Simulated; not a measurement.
# CH7ClSiSn: results and run times by method

CH7ClSiSn (SMILES [CH3][SnH2][SiH2]Cl) has 11 atoms, and is taken here as neutral and with spin multiplicity 1. A run at the CCSD(T)/def2-TZVPP level (263 basis functions) needed 3.6 min, on 4 threads of an Arm Neoverse V1. Every run below took under five minutes.

Neighbour distances include: Sn–Si 2.57 Å, Sn–C 2.14 Å, Si–Cl 2.07 Å, Sn–H 1.71 Å. Single points, computed with an electronic-structure code. Settings: core potential. Each run used 4 threads of an Arm Neoverse V1.

| Method | Basis | Energy (hartree) | Correlation energy (hartree) | HOMO–LUMO gap (eV) | Dipole (D) | Wall time | Notes |
| --- | --- | --- | --- | --- | --- | --- | --- |
| PBE-D4 | def2-TZVPP (263 functions) | −1005.98441 | – | 5.16 | 1.26 | 2.9 s | also forces |
| r²SCAN-D4 | def2-TZVPP (263 functions) | −1006.38493 | – | 5.72 | 1.29 | 5.5 s | also forces |
| B3LYP-D4 | def2-TZVPP (263 functions) | −1006.51842 | – | 6.67 | 1.30 | 6.0 s | also forces |
| PBE0-D4 | def2-TZVPP (263 functions) | −1006.07373 | – | 7.06 | – | 3.8 s |  |
| ωB97X-V | def2-TZVPP (263 functions) | −1006.24524 | – | 11.17 | – | 9.5 s |  |
| B2PLYP | def2-TZVPP (263 functions) | −1005.87974 | – | – | – | 7.0 s | 15 frozen orbitals |
| MP2 | def2-QZVPP (489 functions) | −1004.91474 | −1.08413 | – | – | 23 s | 15 frozen orbitals |
| CCSD(T) | def2-TZVPP (263 functions) | −1004.71813 | −0.91303 | – | – | 3.6 min | 15 frozen orbitals |

At the same numerical settings on the same kind of machine, r²SCAN-D4/def2-TZVPP took about 1.9 times as long as PBE-D4/def2-TZVPP, and B3LYP-D4/def2-TZVPP about 2.1 times. No ratio to PBE-D4/def2-TZVPP is drawn for the other higher levels, since the runs differ in settings.

The CCSD(T)/def2-TZVPP run was launched with `dft run in.yaml --threads 4 --pin off --events-out ev --progress --plain --max-ram 10444MiB`.

Each time is the wall time of a single run on a shared host, where other jobs can slow it. The program was a development build of December 2026, and later builds may differ in speed. Unless noted, its times include a search for a lower state from other starts. Results belong to these settings; their convergence is not shown here.
